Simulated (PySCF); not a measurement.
# What M06-L and r²SCAN cost for CeCl2

CeCl2 has 3 atoms, and is taken here as neutral and with spin multiplicity 1. A run at the r²SCAN level (67 basis functions) needed 2.0 s in PySCF, on 2 threads of an Arm Neoverse V2, building on an earlier run. Every run below took under ten seconds.

Neighbour distances: Ce–Cl 2.68 Å. Single points with forces, computed with PySCF 2.14.0. Settings: Ce lcecp-0-SVP with ECP48, Cl def2-SVP (67 functions); density fitting; 2 f electrons in the core, outside the multiplicity; started from an earlier run. Each one ran with 2 threads of an Arm Neoverse V2.
- M06-L: 2.2 s; energy −946.96419 hartree, HOMO–LUMO gap 4.46 eV, dipole 6.73 D
- r²SCAN: 2.0 s; energy −946.90997 hartree, HOMO–LUMO gap 4.46 eV, dipole 6.55 D

No ratio is drawn from the two times, because of a start from an earlier run.

The r²SCAN run was launched with `OMP_NUM_THREADS=2 python run.py`.

Times are wall-clock times, each measured once on a host shared with other jobs, which makes it rough. The results hold for the settings shown, and need not be converged.
